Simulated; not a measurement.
C3H9NSi at 12 levels of theory: results, times and hardware

C3H9NSi (SMILES C=CN(C)[SiH3]) has 14 atoms, and is taken here as neutral and with spin multiplicity 1. A run at the CCSD(T)/def2-TZVPP level (292 basis functions) finished in 2.9 min, on 4 threads of an Intel Xeon Platinum 8259CL (Cascade Lake).

Neighbour distances include: Si–N 1.73 Å, C–N 1.38 to 1.44 Å, C–C 1.34 Å, Si–H 1.48 to 1.49 Å. Single points, computed with an electronic-structure code. Hardware for each run: 4 threads of an Intel Xeon Platinum 8259CL (Cascade Lake).

Method     Basis                       Energy (hartree)  Correlation energy (hartree)  HOMO–LUMO gap (eV)  Dipole (D)  Wall time  Notes
LDA        def2-TZVPP (292 functions)  −461.29305        –                             4.33                –           1.8 s
BLYP-D4    def2-TZVPP (292 functions)  −463.97513        –                             4.43                –           2.6 s
B97M-V     def2-TZVPP (292 functions)  −463.96077        –                             4.85                –           8.0 s
r²SCAN-D4  def2-TZVPP (292 functions)  −463.90931        –                             5.04                0.99        4.8 s      also forces
HF         6-31G* (92 functions)       −462.18710        –                             –                   –           0.60 s
HSE06-D4   def2-TZVPP (292 functions)  −463.69504        –                             5.61                –           4.2 s
LC-ωPBE    def2-TZVPP (292 functions)  −463.83691        –                             11.12               –           3.4 s
PBE0-D4    def2-TZVPP (292 functions)  −463.71282        –                             6.38                –           3.5 s
PBE-QIDH   def2-TZVPP (292 functions)  −463.59472        –                             –                   –           7.5 s      9 frozen orbitals
MP2        def2-QZVPP (568 functions)  −463.20671        −0.89699                      –                   –           33 s       9 frozen orbitals
RPA@PBE    def2-TZVPP (292 functions)  −463.66653        −1.43286                      –                   –           6.5 s      9 frozen orbitals
CCSD(T)    def2-TZVPP (292 functions)  −463.22338        −0.93124                      –                   –           2.9 min    9 frozen orbitals

At the same numerical settings on the same kind of machine, PBE-QIDH/def2-TZVPP took about 4.3 times as long as LDA/def2-TZVPP, RPA@PBE/def2-TZVPP about 3.7 times and CCSD(T)/def2-TZVPP about 100 times. No ratio to LDA/def2-TZVPP is drawn for r²SCAN-D4/def2-TZVPP or MP2/def2-QZVPP, since the runs differ in settings.

The CCSD(T)/def2-TZVPP run was launched with:
    dft run in.yaml --threads 4 --pin off --events-out ev --progress --plain --max-ram 10444MiB

Times are wall-clock times, each measured once on a host shared with other jobs, which makes it rough. The times of the program are those of a development build of December 2026. Unless noted, its times include a search for a lower state from other starts. Results belong to these settings; their convergence is not shown here.
